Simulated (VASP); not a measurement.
# EuAsO3 at 3 levels of theory: results, times and hardware

The system is a crystal of composition EuAsO3. A run at the r²SCAN level (5 atoms, 6×6×6 k mesh) needed 7.3 min in VASP, with 1 MPI rank on an AMD EPYC 9R45 (Zen 5). Every run below took under ten minutes.

Cell: 5 atoms, space group Pm-3m, edges of 3.998 Å, angles of 90°, 12.79 Å³ per atom. Single points with populations, computed with VASP 6.6.1. Settings: spin-polarised.
- LDA (plane waves to 600 eV with PAW (As, Eu, O); 9×9×9 mesh; also fields on a grid): 2.7 min with 1 MPI rank on an Intel Xeon; no gap, pressure −9.4 GPa, net moment 6.69 μB
- PBE (plane waves to 600 eV with PAW (As, Eu, O); 7×7×7 mesh): 1.9 min with 1 MPI rank on an Intel Xeon Platinum 8375C (Ice Lake); no gap, pressure 0.3 GPa, net moment 6.66 μB
- r²SCAN (plane waves to 800 eV with PAW (As, Eu, O); 6×6×6 mesh): 7.3 min with 1 MPI rank on an AMD EPYC 9R45 (Zen 5); no gap, pressure −4.6 GPa, net moment 6.72 μB

No ratio to PBE is drawn for r²SCAN, since the runs differ in hardware and settings. The time of r²SCAN includes a first step with PBE, which took 2.2 min.

Each step of the r²SCAN run was launched with `mpirun -np 1 vasp_std > vasp.out`.

Times are wall-clock times, each measured once on a host shared with other jobs, which makes it rough. The results hold for the settings shown, and need not be converged.
